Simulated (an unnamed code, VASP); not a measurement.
# How long does HSE06 take for In3Ga3Sb3As3?

The system is an interface cell of composition In3Ga3Sb3As3. A run at the HSE06 level (12 atoms, 4×4×1 k mesh) needed 1.8 min in the unnamed code, on 7 threads of an Arm Neoverse V2.

Cell: 12 atoms, edges of 4.304, 4.304 and 18.347 Å, angles of 90°. Single points with forces, populations and analysis of states, computed with the unnamed code. Settings: a 4×4×1 k mesh; no spin polarisation. Each one ran with 7 threads of an Arm Neoverse V2.

| Method | Basis | Gap (eV) | Largest force (eV/Å) | Wall time |
| --- | --- | --- | --- | --- |
| r²SCAN | PAW, 500 eV | 0.03 | 0.033 | 12 s |
| HSE06 | PAW, 420 eV | 0.34 | 0.097 | 1.8 min |

No ratio is drawn from the two times, since the runs differ in settings.

The cell is the same as above. Single points with forces, stress and fields on a grid, computed with VASP 6.6.1. Settings: no spin polarisation.

| Method | Basis | k mesh | Gap (eV) | Largest force (eV/Å) | Hardware |
| --- | --- | --- | --- | --- | --- |
| PBEsol | PAW (As, Ga_d, In_d, Sb), 400 eV | 6×6×1 | 0.08 | 0.013 | 1 MPI rank, Intel Xeon (Emerald Rapids) |
| r²SCAN | PAW (As, Ga_d, In_d, Sb), 440 eV | 4×4×1 | 0.03 | 0.037 | 1 MPI rank, virtual AMD Turin |

Each step of the r²SCAN (VASP) run was launched with `mpirun -np 1 vasp_std > vasp.out`.

Times are wall-clock times, each measured once on a shared host, where other jobs can slow it. The unnamed code was a development build of December 2026, and later builds may differ in speed. Gaps lie between the cell's highest filled and lowest empty level on the k mesh. Results belong to these settings; their convergence is not shown here.
